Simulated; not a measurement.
# Timings for CH5ClN2OW: PBE0, CCSD(T) and more

CH5ClN2OW (SMILES C[N]=[W]([NH2])(=[O])[Cl]) has 11 atoms, and is taken here as neutral and with spin multiplicity 3, which need not be its ground state. A run at the CCSD(T)/def2-SVP level (131 basis functions) needed 5.1 min, on 2 threads of an Arm Neoverse V1. Every run below took under ten minutes.

Neighbour distances include: W–Cl 2.33 Å, W–O 1.70 Å, W–N 1.94 to 1.96 Å, C–N 1.41 Å. Single points, run with an electronic-structure code. Settings: unrestricted; core potential. Each one ran with 2 threads of an Arm Neoverse V1.

| Method | Basis | Energy (hartree) | Correlation energy (hartree) | Wall time | Notes |
| --- | --- | --- | --- | --- | --- |
| MP2 | def2-TZVPP (292 functions) | −752.08359 | −1.46311 | 74 s | 9 frozen orbitals |
| CCSD(T) | def2-SVP (131 functions) | −751.33245 | −1.17260 | 5.1 min | 9 frozen orbitals |

No ratio is drawn from the two times, since the runs differ in settings.

Another geometry was used too. Neighbour distances include: W–Cl 2.31 Å, W–O 1.71 Å, W–N 1.74 to 1.94 Å, C–N 1.42 Å. Single point, run with an electronic-structure code. Settings: def2-SVPD (185 functions); unrestricted; core potential. PBE0 took 51 s on 2 threads of an Arm Neoverse V1. Result: energy −752.45007 hartree.

The CCSD(T)/def2-SVP run was launched with `dft run input.yaml --threads 2 --pin off --max-ram 6090MiB --events-out events.jsonl --progress --plain --runs-dir runs`.

Each time is the wall time of a single run on a host shared with other jobs, which makes it rough. The program was a development build of December 2026, and later builds may differ in speed. Unless noted, its times include a search for a lower state from other starts. The results hold for the settings shown, and need not be converged.
